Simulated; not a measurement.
# How long does r²SCAN take for C5H10Cl2?

C5H10Cl2 (SMILES CC(C)C(C)(Cl)Cl) has 17 atoms, and is taken here as neutral and with spin multiplicity 1. A run at the r²SCAN-D4/def2-SVP level (156 basis functions) took 2.6 s, on 4 threads of an Arm Neoverse V1.

Neighbour distances: C–Cl 1.80 Å, C–C 1.51 to 1.53 Å, C–H 1.09 to 1.10 Å. Single points, computed with an electronic-structure code. Hardware for each run: 4 threads of an Arm Neoverse V1.
- r²SCAN-D4 (def2-SVP, 156 functions; no search from other starts): 2.6 s; energy −1116.35370 hartree
- HF (STO-3G, 53 functions): 0.27 s; energy −1102.03635 hartree

No ratio is drawn from the two times, since the runs differ in settings.

The r²SCAN-D4/def2-SVP run was launched with `dft run input.yaml --threads 4 --pin off --max-ram 7830MiB --events-out events.jsonl --progress --plain --runs-dir runs`.

Each time is the wall time of a single run on a shared host, where other jobs can slow it. The times of the program are those of a development build of December 2026. Unless noted, its times include a search for a lower state from other starts. Results belong to these settings; their convergence is not shown here.
